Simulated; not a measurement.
# What r²SCAN and PBE0 cost for GaBSiH6

GaBSiH6 has 9 atoms, and is taken here as neutral and with spin multiplicity 3, which need not be its ground state. A run at the PBE0/def2-TZVPD level (188 basis functions) needed 2.2 min, on 2 threads of an Intel Xeon Platinum 8259CL (Cascade Lake). Every run below took under five minutes.

Neighbour distances: Ga–B 2.21 Å, B–Si 2.01 Å, Si–H 1.50 Å, B–H 1.24 Å. Single point, computed with an electronic-structure code. Settings: def2-TZVPD (188 functions); unrestricted. PBE0 took 2.2 min on 2 threads of an Intel Xeon Platinum 8259CL (Cascade Lake). Result: energy −2242.26739 hartree.

Another geometry was used too. Neighbour distances: Ga–B 2.56 Å, B–Si 1.96 Å, Si–H 1.48 Å, B–H 1.24 Å. Single point, run with an electronic-structure code. Settings: def2-SVP (94 functions); unrestricted; no search from other starts. r²SCAN-D4 took 20 s on 2 threads of an Intel Xeon Platinum 8259CL (Cascade Lake). Result: energy −2242.23235 hartree.

The PBE0/def2-TZVPD run was launched with `dft run input.yaml --threads 2 --pin off --max-ram 4350MiB --events-out events.jsonl --progress --plain --runs-dir runs`.

Each time is the wall time of a single run on a host shared with other jobs, which makes it rough. The times of the program are those of a development build of December 2026. Unless noted, its times include a search for a lower state from other starts. The results hold for the settings shown, and need not be converged.
